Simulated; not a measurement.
Timings for B2NH2O: PBE, CCSD(T) and more

B2NH2O has 6 atoms, and is taken here as neutral and with spin multiplicity 2. A run at the CCSD(T)/def2-SVP level (66 basis functions) needed 6.9 s, on 1 thread of an Arm Neoverse V1. Every run below took under a minute.

Neighbour distances include: B–O 1.34 Å, B–N 1.40 to 1.42 Å, B–B 1.63 Å, O–H 0.96 Å. Single points, run with an electronic-structure code. Settings: def2-SVP (66 functions); unrestricted. Each run used 1 thread of an Arm Neoverse V1.

Method   Energy (hartree)  Correlation energy (hartree)  Wall time  Notes
BLYP     −180.67633        –                             1.8 s
PBE      −180.50594        –                             1.9 s
r²SCAN   −180.62836        –                             4.2 s
HF       −179.70544        –                             0.56 s
B3LYP    −180.73290        –                             2.3 s
PBE0-D4  −180.51983        –                             2.5 s
ωB97M-V  −180.66356        –                             9.9 s
B2PLYP   −180.54937        –                             2.9 s      4 frozen orbitals
MP2      −180.19052        −0.48508                      0.62 s     4 frozen orbitals
RPA@PBE  −180.43851        −0.76444                      2.4 s      4 frozen orbitals
CCSD(T)  −180.23021        −0.52477                      6.9 s      4 frozen orbitals

No ratio to PBE is drawn for the higher levels, because of different settings or searches for a lower state. MP2 gives 92 % of the correlation energy of CCSD(T).

The CCSD(T) run was launched with:
    dft run in.yaml --threads 1 --pin off --max-ram 3480MiB --events-out events.jsonl --progress --plain --runs-dir runs

Times are wall-clock times, each measured once on a host shared with other jobs, which makes it rough. The times of the program are those of a development build of December 2026. Unless noted, its times include a search for a lower state from other starts. The results hold for the settings shown, and need not be converged.
